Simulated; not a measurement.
# How long does PBE0 take for C2H9N?

C2H9N has 12 atoms, and is taken here as neutral and with spin multiplicity 1. A geometry optimisation at the PBE0-D4/def2-TZVP level (147 basis functions) took 11 s, on 4 threads of an AMD EPYC 9R45 (Zen 5). Every run below took under a minute.

Neighbour distances at the start: C–N 1.45 Å, N–H 1.03 Å, C–H 1.11 to 1.12 Å. No bond of normal length joins H, H and C2H7N, which come within 0.78 Å. Geometry optimisation, computed with an electronic-structure code. Settings: def2-TZVP (147 functions). PBE0-D4 took 11 s on 4 threads of an AMD EPYC 9R45 (Zen 5). Result: energy −136.22143 hartree, dipole 1.30 D.

Neighbour distances at the start: C–N 1.45 Å, N–H 1.02 Å, C–H 1.09 to 1.10 Å. No bond of normal length joins H, H and C2H7N, which come within 0.78 Å. Geometry optimisation, run with an electronic-structure code. Settings: def2-SVP (87 functions). PBE-D4 took 4.0 s on 4 threads of an AMD EPYC 9R45 (Zen 5). Result: energy −136.04401 hartree, dipole 1.49 D.

The PBE0-D4/def2-TZVP run was launched with `dft run in.yaml --threads 4 --pin off --events-out ev --progress --plain --max-ram 9574MiB`.

Times are wall-clock times, each measured once on a host shared with other jobs, which makes it rough. The times of the program are those of a development build of December 2026. Unless noted, its times include a search for a lower state from other starts. The results hold for the settings shown, and need not be converged.
